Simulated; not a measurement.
# CH2B2F: results and run times by method

CH2B2F (SMILES [BH-]#CBF) has 6 atoms, and is taken here with a charge of −1 and with spin multiplicity 3, which need not be its ground state. A run at the PBE0/def2-TZVPD level (169 basis functions) finished in 53 s, on 1 thread of an AMD EPYC (Zen 3). Every run below took under a minute.

Neighbour distances: B–F 1.40 Å, B–C 1.35 to 1.47 Å, B–H 1.19 to 1.23 Å. Single point, run with an electronic-structure code. Settings: def2-TZVPD (169 functions); unrestricted. PBE0 took 53 s on 1 thread of an AMD EPYC (Zen 3). Result: energy −188.63755 hartree.

Another geometry was used too. Neighbour distances: B–F 1.42 Å, B–C 1.34 to 1.45 Å, B–H 1.18 to 1.22 Å. Single point, run with an electronic-structure code. Settings: def2-SVPD (99 functions); unrestricted; no search from other starts. r²SCAN-D4 took 19 s on 1 thread of an AMD EPYC (Zen 3). Result: energy −188.54255 hartree.

The PBE0/def2-TZVPD run was launched with `dft run input.yaml --threads 1 --pin off --max-ram 2610MiB --events-out events.jsonl --progress --plain --runs-dir runs`.

Times are wall-clock times, each measured once on a shared host, where other jobs can slow it. The program was a development build of December 2026, and later builds may differ in speed. Unless noted, its times include a search for a lower state from other starts. Results belong to these settings; their convergence is not shown here.
